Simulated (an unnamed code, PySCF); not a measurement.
What r²SCAN and CCSD(T) cost for C5H3NOS

C5H3NOS (SMILES N#Cc1coc(S)c1) has 11 atoms, and is taken here as neutral and with spin multiplicity 1. A run at the CCSD(T)/def2-SVP level (131 basis functions) needed 32 s in the unnamed code, on 2 threads of an Intel Xeon at 2.7 GHz.

Neighbour distances include: C–S 1.76 Å, C–O 1.36 to 1.37 Å, C–N 1.17 Å, C–C 1.38 to 1.45 Å. Single points, run with the unnamed code. Hardware for each run: 2 threads of an Intel Xeon at 2.7 GHz.

Method   Basis                       Energy (hartree)  Correlation energy (hartree)  Wall time  Notes
MP2      def2-TZVPP (301 functions)  −719.37542        −1.36690                      15 s       12 frozen orbitals
CCSD(T)  def2-SVP (131 functions)    −718.69340        −1.19097                      32 s       12 frozen orbitals

No ratio is drawn from the two times, since the runs differ in settings.

Another geometry was used too. Neighbour distances include: C–S 1.75 Å, C–O 1.34 to 1.35 Å, C–N 1.15 Å, C–C 1.36 to 1.43 Å. NMR calculation, computed with PySCF 2.14.0 (with in-house routines). Settings: pcSseg-1 (158 functions); density fitting; PBE0. Result: mean C shielding 57.4 ppm, mean H shielding 25.55 ppm, HOMO–LUMO gap 5.67 eV.

Neighbour distances include: C–S 1.75 Å, C–O 1.34 to 1.35 Å, C–N 1.15 Å, C–C 1.36 to 1.43 Å. Single point, computed with the unnamed code. Settings: def2-SVP (131 functions); no search from other starts. r²SCAN-D4 took 2.4 s on 2 threads of an Intel Xeon at 2.7 GHz. Result: energy −719.88745 hartree, HOMO–LUMO gap 4.08 eV.

The CCSD(T)/def2-SVP run was launched with:
    dft run input.yaml --threads 2 --pin off --max-ram 5220MiB --events-out events.jsonl --progress --plain --runs-dir runs

Times are wall-clock times, each measured once on a host shared with other jobs, which makes it rough. The unnamed code was a development build of December 2026, and later builds may differ in speed. Unless noted, its times include a search for a lower state from other starts. The results hold for the settings shown, and need not be converged.
